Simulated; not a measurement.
# The cost of calculations on C5H11N3Ti

C5H11N3Ti has 20 atoms, and is taken here with a charge of +1 and with spin multiplicity 2. A run at the B3LYP-D4/def2-TZVP level (359 basis functions) took 45 s, on 4 threads of an Arm Neoverse V1, building on an earlier run. Every run below took under five minutes.

Neighbour distances include: Ti–N 1.90 Å, Ti–C 2.41 to 2.44 Å, C–C 1.41 to 1.42 Å, N–H 1.02 Å. Single points, run with an electronic-structure code. Settings: def2-TZVP (359 functions); unrestricted; no search from other starts. Each run used 4 threads of an Arm Neoverse V1.
- PBE-D4 (started from an earlier run): 22 s; energy −1210.20051 hartree
- B3LYP-D4 (started from an earlier run): 45 s; energy −1210.88373 hartree
- PBE0-D4: 63 s; energy −1210.21716 hartree

No ratio to PBE-D4 is drawn for B3LYP-D4 or PBE0-D4, because of different settings or a start from an earlier run.

The B3LYP-D4 run was launched with `dft run in.yaml --threads 4 --pin off --events-out ev --progress --plain --max-ram 4787MiB`.

Times are wall-clock times, each measured once on a shared host, where other jobs can slow it. The program was a development build of December 2026, and later builds may differ in speed. The results hold for the settings shown, and need not be converged.
